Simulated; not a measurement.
# Timings for GeS2: LDA, r²SCAN and more

The system is a crystal of composition GeS2. A run at the r²SCAN level (18 atoms, 6×6×6 k mesh) finished in 47 s, on 4 threads of an AMD EPYC 9R45 (Zen 5). Every run below took under a minute.

Cell: 18 atoms, space group Fdd2, edges of 11.685, 6.764 and 12.600 Å, angles of 66.5°, 32.1° and 81.4°, 24.82 Å³ per atom. Single points with forces, stress, populations and field gradients, computed with an electronic-structure code. Settings: a 6×6×6 k mesh; no spin polarisation. Each one ran with 4 threads of an AMD EPYC 9R45 (Zen 5).
- LDA (plane waves to 420 eV with PAW): 25 s; gap 2.10 eV, pressure −1.7 GPa, largest force 0.291 eV/Å
- PBEsol (plane waves to 420 eV with PAW): 25 s; gap 2.21 eV, pressure −0.1 GPa, largest force 0.167 eV/Å
- r²SCAN (plane waves to 500 eV with PAW; also fields on a grid): 47 s; gap 2.65 eV, pressure 0.0 GPa, largest force 0.397 eV/Å

No ratio to LDA is drawn for r²SCAN, since the runs differ in settings.

The r²SCAN run was launched with `dft run input.yaml --threads 4 --pin off --max-ram 8192MiB --backend cpu --events-out ev --progress --plain --runs-dir out`.

Each time is the wall time of a single run on a host shared with other jobs, which makes it rough. The times of the program are those of a development build of December 2026. Gaps are read on the k mesh, which can miss the band edges. The results hold for the settings shown, and need not be converged.
